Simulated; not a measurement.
Cd35HS36 at 3 levels of theory: results, times and hardware

The system is a supercell of composition Cd35HS36 with a charge of +1 per cell. A run at the HSE06 level (72 atoms, 1×1×1 shifted k mesh) needed 2.3 min, on one NVIDIA H100 GPU and 4 threads of an AMD EPYC 7R13 (Zen 3), building on an earlier run. Every run below took under five minutes.

Cell: 72 atoms, edges of 12.492, 12.492 and 13.535 Å, angles of 90°, 90° and 120°, 25.40 Å³ per atom. Single points with forces, computed with an electronic-structure code. Settings: spin-polarised; total moment held. Each run used one NVIDIA H100 GPU and 4 threads of an AMD EPYC 7R13 (Zen 3).

Method  Basis                         k mesh         Gap (eV)  Largest force (eV/Å)  Net moment (μB)  Wall time  Notes
PBE     PAW (an earlier set), 420 eV  2×2×2 shifted  none      0.071                 2.00             42 s       started from an earlier run; also populations, field gradients and analysis of states
r²SCAN  PAW (an earlier set), 500 eV  1×1×1 shifted  0.11      0.247                 2.00             11 s
HSE06   PAW (an earlier set), 420 eV  1×1×1 shifted  –         0.364                 –                2.3 min    started from an earlier run; also populations, field gradients and analysis of states

No ratio to PBE is drawn for r²SCAN or HSE06, since the runs differ in settings. At one k point in this cell, the results of HSE06 may be off.

Times are wall-clock times, each measured once on a host shared with other jobs, which makes it rough. Other jobs may have used the GPU too. The times of the program are those of a development build of December 2026. With spin, its times can include a search for a lower state. Gaps lie between the cell's highest filled and lowest empty level on the k mesh. Results belong to these settings; their convergence is not shown here.
